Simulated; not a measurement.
# The cost of calculations on Zn15AlS16

The system is a supercell of composition Zn15AlS16 with a charge of −1 per cell. A run at the HSE06 level (32 atoms, 1×1×1 shifted k mesh) finished in 91 s, on 8 threads of an Arm Neoverse N1, building on an earlier run. Every run below took under five minutes.

Cell: 32 atoms, edges of 9.429 Å, angles of 109.5°, 20.16 Å³ per atom. Single points with forces, computed with an electronic-structure code. Settings: a 1×1×1 shifted k mesh; no spin polarisation. Each run used 8 threads of an Arm Neoverse N1.

| Method | Basis | Gap (eV) | Largest force (eV/Å) | Wall time | Notes |
| --- | --- | --- | --- | --- | --- |
| PBE | PAW (an earlier set), 550 eV | 1.57 | 0.022 | 13 s |  |
| r²SCAN | PAW (an earlier set), 500 eV | 1.90 | 0.143 | 17 s |  |
| HSE06 | PAW (an earlier set), 420 eV | – | 0.098 | 91 s | started from an earlier run; also populations and analysis of states |

No ratio to PBE is drawn for r²SCAN or HSE06, since the runs differ in settings. At one k point in this cell, the results of HSE06 may be off.

The HSE06 run was launched with `dft run input.yaml --threads 8 --pin off --max-ram 19783MiB --backend cpu --events-out ev --progress --plain --runs-dir out`.

Each time is the wall time of a single run on a shared host, where other jobs can slow it. The program was a development build of December 2026, and later builds may differ in speed. Gaps lie between the cell's highest filled and lowest empty level on the k mesh. The 1×1×1 mesh is coarse, and a denser one would cost more. The results hold for the settings shown, and need not be converged.
